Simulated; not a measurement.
# Timings for SnGeH2ClF2: HF and r²SCAN

SnGeH2ClF2 has 7 atoms, and is taken here with a charge of +1 and with spin multiplicity 1. A run at the r²SCAN-D4/def2-SVP level (114 basis functions) took 2.5 s, on 2 threads of an Arm Neoverse V2.

Neighbour distances: Sn–F 2.05 to 2.44 Å, Ge–Cl 2.06 Å, Ge–F 2.11 Å. No bond of normal length joins SnGeClF2, H and H, which come within 0.86 Å. Single points, computed with an electronic-structure code. Each one ran with 2 threads of an Arm Neoverse V2.
- r²SCAN-D4 (def2-SVP, 114 functions; no search from other starts; core potential): 2.5 s; energy −2951.60205 hartree, HOMO–LUMO gap 3.82 eV
- HF (STO-3G, 66 functions): 0.74 s; energy −8666.64083 hartree

No cost ratio is given, since the runs differ in settings.

The r²SCAN-D4/def2-SVP run was launched with `dft run input.yaml --threads 2 --pin off --max-ram 4350MiB --events-out events.jsonl --progress --plain --runs-dir runs`.

Times are wall-clock times, each measured once on a shared host, where other jobs can slow it. The program was a development build of December 2026, and later builds may differ in speed. Unless noted, its times include a search for a lower state from other starts. Results belong to these settings; their convergence is not shown here.
